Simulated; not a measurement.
AlBNH: results and run times by method

AlBNH has 4 atoms, and is taken here with a charge of +1 and with spin multiplicity 2. A run at the CCSDT(Q)/cc-pVDZ level (51 basis functions) finished in 2.1 min, on 1 thread of an AMD EPYC.

Neighbour distances: Al–N 1.78 Å, B–N 1.26 Å, Al–H 1.60 Å. Single points, run with an electronic-structure code. Each one ran with 1 thread of an AMD EPYC.

Method         Basis                   Energy (hartree)  Correlation energy (hartree)  Wall time  Notes
BLYP           cc-pVDZ (51 functions)  −322.24618        –                             4.5 s      unrestricted
PBE            cc-pVDZ (51 functions)  −322.01409        –                             3.6 s      unrestricted
r²SCAN         cc-pVDZ (51 functions)  −322.18535        –                             8.0 s      unrestricted; also forces
HF             cc-pVDZ (51 functions)  −321.31128        –                             6.5 s      unrestricted
B3LYP          cc-pVDZ (51 functions)  −322.28064        –                             3.8 s      unrestricted
PBE0           cc-pVDZ (51 functions)  −322.03987        –                             4.4 s      unrestricted; also forces
ωB97M-V        cc-pVDZ (51 functions)  −322.21671        –                             15 s       unrestricted; also forces
B2PLYP         cc-pVDZ (51 functions)  −322.06340        –                             5.5 s      7 frozen orbitals; unrestricted
MP2            cc-pVDZ (51 functions)  −321.56252        −0.25124                      7.0 s      7 frozen orbitals; unrestricted; also forces
RPA@PBE        cc-pVDZ (51 functions)  −321.71475        −0.43030                      4.8 s      7 frozen orbitals; unrestricted
MRCISD+Q(9,9)  cc-pVDZ (51 functions)  −321.58998        –                             34 s       frozen core; restricted open-shell
CCSD(T)        cc-pVDZ (51 functions)  −321.59087        −0.27958                      35 s       7 frozen orbitals; unrestricted; also forces
CCSDT          6-31G (33 functions)    −321.44723        −0.19974                      74 s       7 frozen orbitals; restricted open-shell; also forces
CCSDT(Q)       cc-pVDZ (51 functions)  −321.59296        −0.28167                      2.1 min    7 frozen orbitals; unrestricted

No ratio to PBE/cc-pVDZ is drawn for the higher levels, because of different settings or searches for a lower state. CCSDT(Q)/cc-pVDZ lies 2.09 millihartree below CCSD(T)/cc-pVDZ.

The CCSDT(Q)/cc-pVDZ run was launched with:
    dft run in.yaml --threads 1 --pin off --events-out ev --progress --plain --max-ram 2393MiB

Times are wall-clock times, each measured once on a shared host, where other jobs can slow it. The times of the program are those of a development build of December 2026. Unless noted, its times include a search for a lower state from other starts. The results hold for the settings shown, and need not be converged.
